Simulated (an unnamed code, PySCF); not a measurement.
How long does PBE0 take for C5H10Cl2?

C5H10Cl2 (SMILES CC(C)CC(Cl)Cl) has 17 atoms, and is taken here as neutral and with spin multiplicity 1. A TDDFT calculation at the PBE0/def2-SVPD level (234 basis functions) finished in 40 s in PySCF, on 1 thread of an Arm Neoverse V1.

Neighbour distances: C–Cl 1.78 Å, C–C 1.52 to 1.54 Å, C–H 1.09 Å. Single points, run with the unnamed code. Hardware for each run: 4 threads of an Arm Neoverse V1.

Method     Basis                     Energy (hartree)  Notes
r²SCAN-D4  def2-SVP (156 functions)  −1116.34767       no search from other starts
HF         STO-3G (53 functions)     −1102.03522

Neighbour distances: C–Cl 1.78 Å, C–C 1.52 to 1.54 Å, C–H 1.09 Å. TDDFT calculation with polarisability, computed with PySCF 2.14.0 (with in-house routines). Settings: def2-SVPD (234 functions); density fitting. PBE0 (6 singlets and 2 triplets) took 40 s on 1 thread of an Arm Neoverse V1. Result: lowest singlet excitation 6.97 eV, HOMO–LUMO gap 8.55 eV.

The r²SCAN-D4/def2-SVP run was launched with:
    dft run input.yaml --threads 4 --pin off --max-ram 7830MiB --events-out events.jsonl --progress --plain --runs-dir runs

Times are wall-clock times, each measured once on a host shared with other jobs, which makes it rough. The results hold for the settings shown, and need not be converged.
